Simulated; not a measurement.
# Timings for C2H2FLi2O: HF and r²SCAN

C2H2FLi2O has 8 atoms, and is taken here as neutral and with spin multiplicity 2. A run at the r²SCAN-D4/def2-SVP level (84 basis functions) needed 1.9 s, on 2 threads of an Intel Xeon Platinum 8375C (Ice Lake).

Neighbour distances include: C–O 1.28 Å, C–C 1.31 Å, Li–F 1.55 Å, Li–O 1.70 to 1.90 Å. Single points, computed with an electronic-structure code. Settings: unrestricted. Hardware for each run: 2 threads of an Intel Xeon Platinum 8375C (Ice Lake).
- r²SCAN-D4 (def2-SVP, 84 functions; no search from other starts): 1.9 s; energy −267.21639 hartree
- HF (STO-3G, 32 functions): 0.52 s; energy −262.51096 hartree

No cost ratio is given, since the runs differ in settings. ⟨S²⟩ of the unrestricted determinant reaches 0.92, against 0.75 for a pure spin state.

The r²SCAN-D4/def2-SVP run was launched with `dft run input.yaml --threads 2 --pin off --max-ram 4350MiB --events-out events.jsonl --progress --plain --runs-dir runs`.

Times are wall-clock times, each measured once on a shared host, where other jobs can slow it. The program was a development build of December 2026, and later builds may differ in speed. Unless noted, its times include a search for a lower state from other starts. The results hold for the settings shown, and need not be converged.
